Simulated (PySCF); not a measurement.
# What B97-2 and B3LYP cost for C2H9FGeO2Si2

C2H9FGeO2Si2 (SMILES C=C[SiH2][O][GeH2][O][SiH2]F) has 17 atoms, and is taken here as neutral and with spin multiplicity 1. A run at the B3LYP/def2-SVP level (183 basis functions) took 13 s in PySCF, on 1 thread of an Arm Neoverse V2. Every run below took under a minute.

Neighbour distances include: Ge–O 1.72 to 1.74 Å, Si–F 1.60 Å, Si–O 1.61 to 1.64 Å, Si–C 1.89 Å. NMR calculation, run with PySCF 2.14.0 (with in-house routines). Settings: 6-31G* (156 functions); density fitting. B97-2 took 23 s on 1 thread of an Arm Neoverse V2. Result: mean C shielding 68.8 ppm, mean H shielding 26.71 ppm, HOMO–LUMO gap 7.35 eV.

The geometry is the same as above. Single point, run with PySCF 2.14.0 (with in-house routines). Settings: def2-SVP (183 functions); density fitting. B3LYP took 13 s on 1 thread of an Arm Neoverse V2. Result: energy −2987.44155 hartree, HOMO–LUMO gap 7.09 eV, dipole 1.83 D.

Times are wall-clock times, each measured once on a host shared with other jobs, which makes it rough. The results hold for the settings shown, and need not be converged.
